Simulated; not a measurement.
C3H7FGe at 8 levels of theory: results, times and hardware

C3H7FGe (SMILES C=[C](F)[GeH2][CH3]) has 12 atoms, and is taken here as neutral and with spin multiplicity 1. A run at the CCSD(T)/def2-TZVPP level (270 basis functions) finished in 6.8 min, on 4 threads of an Arm Neoverse V1.

Neighbour distances include: Ge–C 1.95 to 1.96 Å, C–F 1.35 Å, C–C 1.32 Å, Ge–H 1.54 Å. Single points, computed with an electronic-structure code. Each one ran with 4 threads of an Arm Neoverse V1.

Method     Basis                       Energy (hartree)  Correlation energy (hartree)  HOMO–LUMO gap (eV)  Dipole (D)  Wall time  Notes
PBE-D4     def2-TZVPP (270 functions)  −2294.86820       –                             5.35                1.89        3.2 s      also forces
r²SCAN-D4  def2-TZVPP (270 functions)  −2295.31518       –                             5.78                1.97        6.5 s      also forces
B3LYP-D4   def2-TZVPP (270 functions)  −2295.50592       –                             7.09                2.03        6.5 s      also forces
PBE0-D4    def2-TZVPP (270 functions)  −2294.93839       –                             7.55                –           4.0 s
ωB97X-V    def2-TZVPP (270 functions)  −2295.17990       –                             12.14               –           10 s
B2PLYP     def2-TZVPP (270 functions)  −2294.90274       –                             –                   –           8.0 s      13 frozen orbitals
MP2        def2-QZVPP (527 functions)  −2293.92385       −1.32848                      –                   –           37 s       13 frozen orbitals
CCSD(T)    def2-TZVPP (270 functions)  −2293.63006       −1.08620                      –                   –           6.8 min    13 frozen orbitals

On like hardware and at like settings, r²SCAN-D4/def2-TZVPP took about 2.1 times as long as PBE-D4/def2-TZVPP, and B3LYP-D4/def2-TZVPP about 2.1 times. No ratio to PBE-D4/def2-TZVPP is drawn for the other higher levels, since the runs differ in settings.

The CCSD(T)/def2-TZVPP run was launched with:
    dft run in.yaml --threads 4 --pin off --events-out ev --progress --plain --max-ram 10444MiB

Times are wall-clock times, each measured once on a host shared with other jobs, which makes it rough. The times of the program are those of a development build of December 2026. Unless noted, its times include a search for a lower state from other starts. Results belong to these settings; their convergence is not shown here.
